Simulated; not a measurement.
# C3H16GaNSi2: results and run times by method

C3H16GaNSi2 has 23 atoms, and is taken here as neutral and with spin multiplicity 1. A run at the CCSD(T)/def2-TZVPP level (480 basis functions) finished in 37 s, on one NVIDIA H100 GPU and 4 threads of an AMD EPYC 7R13 (Zen 3). Every run below took under a minute.

Neighbour distances include: Ga–N 2.31 Å, Ga–C 1.99 Å, Si–N 1.77 Å, Si–H 1.48 to 1.49 Å. The geometry need not be a minimum. Single points, run with an electronic-structure code.

| Method | Basis | Energy (hartree) | Correlation energy (hartree) | HOMO–LUMO gap (eV) | Wall time | Hardware | Notes |
| --- | --- | --- | --- | --- | --- | --- | --- |
| LDA | def2-TZVPP (480 functions) | −2675.65793 | – | – | 3.8 s | 1 × NVIDIA H100 + 4 threads, AMD EPYC 7R13 (Zen 3) |  |
| PBE-D4 | def2-TZVPP (480 functions) | −2681.83948 | – | – | 4.0 s | 1 × NVIDIA H100 + 4 threads, AMD EPYC 7R13 (Zen 3) |  |
| B97M-V | def2-TZVPP (480 functions) | −2682.15590 | – | – | 5.5 s | 1 × NVIDIA H100 + 4 threads, AMD EPYC 7R13 (Zen 3) |  |
| r²SCAN-D4 | def2-TZVPP (480 functions) | −2682.51107 | – | – | 6.0 s | 1 × NVIDIA H100 + 4 threads, AMD EPYC 7R13 (Zen 3) |  |
| HF | STO-3G (72 functions) | −2647.44433 | – | – | 0.50 s | 4 threads, AMD EPYC 7R13 (Zen 3) |  |
| B3LYP-D4 | def2-TZVPP (480 functions) | −2682.82556 | – | – | 8.5 s | 1 × NVIDIA H100 + 4 threads, AMD EPYC 7R13 (Zen 3) |  |
| PBE0-D4 | def2-TZVPP (480 functions) | −2681.97482 | – | 6.32 | 6.5 s | 1 × NVIDIA H100 + 4 threads, AMD EPYC 7R13 (Zen 3) |  |
| ωB97M-V | def2-TZVPP (480 functions) | −2682.41523 | – | – | 6.5 s | 1 × NVIDIA H100 + 4 threads, AMD EPYC 7R13 (Zen 3) |  |
| PBE-QIDH | def2-TZVPP (480 functions) | −2681.43736 | – | – | 6.5 s | 1 × NVIDIA H100 + 4 threads, AMD EPYC 7R13 (Zen 3) | 23 frozen orbitals |
| MP2 | def2-QZVPP (937 functions) | −2680.27721 | −1.58743 | – | 13 s | 1 × NVIDIA H100 + 4 threads, AMD EPYC 7R13 (Zen 3) | 23 frozen orbitals |
| RPA@PBE | def2-TZVPP (480 functions) | −2680.70848 | −2.18978 | – | 7.5 s | 1 × NVIDIA H100 + 4 threads, AMD EPYC 7R13 (Zen 3) | 23 frozen orbitals |
| CCSD(T) | def2-TZVPP (480 functions) | −2680.03174 | −1.40883 | – | 37 s | 1 × NVIDIA H100 + 4 threads, AMD EPYC 7R13 (Zen 3) | 23 frozen orbitals |

No ratio to PBE-D4/def2-TZVPP is drawn for the higher levels, because of different settings or a GPU on a shared host.

The CCSD(T)/def2-TZVPP run was launched with `dft run in.yaml --threads 4 --pin off --events-out ev --progress --plain --max-ram 66560MiB --backend cuda --devices 0, --max-vram 37GiB`.

Each time is the wall time of a single run on a host shared with other jobs, which makes it rough. Other jobs may have used the GPU too. The times of the program are those of a development build of December 2026. Unless noted, its times include a search for a lower state from other starts. Results belong to these settings; their convergence is not shown here.
